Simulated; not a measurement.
# CuNH3F3 at 4 levels of theory: results, times and hardware

CuNH3F3 has 8 atoms, and is taken here as neutral and with spin multiplicity 3, which need not be its ground state. A run at the CCSD(T)/def2-SVPD level (147 basis functions) needed 3.8 min, on 4 threads of an Arm Neoverse V1, building on an earlier run. Every run below took under five minutes.

Neighbour distances: Cu–F 1.84 to 1.90 Å, Cu–N 2.05 Å, N–H 1.01 to 1.02 Å. Single points, computed with an electronic-structure code. Settings: unrestricted; no search from other starts. Each run used 4 threads of an Arm Neoverse V1.

| Method | Basis | Energy (hartree) | Correlation energy (hartree) | Wall time | Notes |
| --- | --- | --- | --- | --- | --- |
| PBE-D4 | def2-TZVPD (232 functions) | −1996.17842 | – | 6.0 s | started from an earlier run |
| PBE0-D4 | def2-TZVPD (232 functions) | −1996.13589 | – | 26 s |  |
| CCSD(T) | def2-SVPD (147 functions) | −1994.02252 | −1.06193 | 3.8 min | 13 frozen orbitals; started from an earlier run |

No ratio to PBE-D4/def2-TZVPD is drawn for PBE0-D4/def2-TZVPD or CCSD(T)/def2-SVPD, since the runs differ in settings.

The starting geometry is the same as above. Geometry optimisation, run with an electronic-structure code. Settings: def2-SVPD (147 functions); unrestricted; no search from other starts. r²SCAN-D4 took 42 s on 4 threads of an Arm Neoverse V1. Result: energy −1995.97052 hartree, dipole 6.92 D.

The CCSD(T)/def2-SVPD run was launched with `dft run in.yaml --threads 4 --pin off --events-out ev --progress --plain --max-ram 4787MiB`.

Times are wall-clock times, each measured once on a host shared with other jobs, which makes it rough. The times of the program are those of a development build of December 2026. The results hold for the settings shown, and need not be converged.
